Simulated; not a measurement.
# C5H4F3NS: results and run times by method

C5H4F3NS (SMILES Nc1cscc1C(F)(F)F) has 14 atoms, and is taken here as neutral and with spin multiplicity 1. A run at the CCSD(T)/def2-SVP level (164 basis functions) needed 2.9 min, on 2 threads of an Arm Neoverse V1. Every run below took under five minutes.

Neighbour distances include: C–S 1.72 to 1.74 Å, C–F 1.34 to 1.36 Å, C–N 1.39 Å, C–C 1.37 to 1.49 Å. Single points, run with an electronic-structure code. Hardware for each run: 2 threads of an Arm Neoverse V1.
- MP2 (def2-TZVPP, 377 functions; 14 frozen orbitals): 35 s; energy −944.10790 hartree, correlation energy −1.91171 hartree
- CCSD(T) (def2-SVP, 164 functions; 14 frozen orbitals): 2.9 min; energy −942.99555 hartree, correlation energy −1.59065 hartree

No cost ratio is given, since the runs differ in settings.

Another geometry was used too. Neighbour distances include: C–S 1.70 to 1.72 Å, C–F 1.34 to 1.35 Å, C–N 1.37 Å, C–C 1.36 to 1.49 Å. Single point, computed with an electronic-structure code. Settings: def2-SVP (164 functions); no search from other starts. r²SCAN-D4 took 5.4 s on 2 threads of an Arm Neoverse V1. Result: energy −944.59697 hartree, HOMO–LUMO gap 3.85 eV.

The CCSD(T)/def2-SVP run was launched with `dft run input.yaml --threads 2 --pin off --max-ram 5220MiB --events-out events.jsonl --progress --plain --runs-dir runs`.

Each time is the wall time of a single run on a shared host, where other jobs can slow it. The times of the program are those of a development build of December 2026. Unless noted, its times include a search for a lower state from other starts. Results belong to these settings; their convergence is not shown here.
